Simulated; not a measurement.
# How long does B3LYP take for AlH2OF2?

AlH2OF2 has 6 atoms, and is taken here as neutral and with spin multiplicity 2. A geometry optimisation at the B3LYP/def2-SVP level (70 basis functions) finished in 52 s, on 2 threads of an Intel Xeon Platinum 8259CL (Cascade Lake).

Neighbour distances at the start: Al–F 1.66 Å, Al–H 1.56 Å, O–H 0.98 Å. No bond of normal length joins AlHF2 and HO, which come within 2.21 Å. Geometry optimisation, computed with an electronic-structure code. Settings: def2-SVP (70 functions); unrestricted. B3LYP took 52 s on 2 threads of an Intel Xeon Platinum 8259CL (Cascade Lake). Result: energy −518.37697 hartree, dipole 2.87 D.

Neighbour distances at the start: Al–F 1.67 Å, Al–H 1.57 Å, O–H 0.99 Å. No bond of normal length joins AlHF2 and HO, which come within 2.20 Å. Geometry optimisation, run with an electronic-structure code. Settings: def2-SVP (70 functions); unrestricted. PBE took 40 s on 2 threads of an Intel Xeon Platinum 8259CL (Cascade Lake). Result: energy −517.96623 hartree, dipole 4.77 D.

The B3LYP run was launched with `dft run input.yaml --threads 2 --pin off --max-ram 3072MiB --backend cpu --events-out ev --progress --plain --runs-dir out`.

Times are wall-clock times, each measured once on a host shared with other jobs, which makes it rough. The program was a development build of December 2026, and later builds may differ in speed. Unless noted, its times include a search for a lower state from other starts. Results belong to these settings; their convergence is not shown here.
